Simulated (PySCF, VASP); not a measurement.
# C2H2O at 3 levels of theory: results, times and hardware

The system is C2H2O in a periodic box. A run at the G₀W₀@PBE0 level (5 atoms, 1×1×1 k mesh) needed 9.2 s in PySCF, on 2 threads of an Intel Xeon Platinum 8259CL (Cascade Lake), building on an earlier run.

Cell: 5 atoms, edges of 12.000, 12.000 and 11.000 Å, angles of 90°. Single points, computed with PySCF 2.14.0. Settings: Gaussian basis def2-svp (all-electron); a 1×1×1 k mesh; no spin polarisation; integrals read from an earlier run. Hardware for each run: 2 threads of an Intel Xeon Platinum 8259CL (Cascade Lake).

| Method | Gap (eV) | Correlation energy (eV/atom) | Wall time | Notes |
| --- | --- | --- | --- | --- |
| RPA@PBE | – | −3.630 | 13 s | 3 frozen bands; time includes a second solve with a finite-size correction |
| G₀W₀@PBE0 | 11.23 | – | 9.2 s | 3 frozen bands |

No cost ratio is given, because of a start from an earlier run. The 11.23 eV of G₀W₀@PBE0 is a quasiparticle gap; its starting point has 6.23 eV.

Cell: 5 atoms, edges of 12.000, 12.000 and 11.000 Å, angles of 90°. Its atoms' positions may differ from those above. Single point with forces, computed with VASP 6.6.1. Settings: plane waves to 720 eV with PAW (C, H, O); a 1×1×1 k mesh; no spin polarisation. PBEsol result: gap 3.81 eV, largest force 1.855 eV/Å.

The forces show that the atoms are well away from equilibrium.

The G₀W₀@PBE0 run was launched with `OMP_NUM_THREADS=2 python -u run.py > log`.

Times are wall-clock times, each measured once on a host shared with other jobs, which makes it rough. Gaps lie between the cell's highest filled and lowest empty level on the k mesh. Results belong to these settings; their convergence is not shown here.
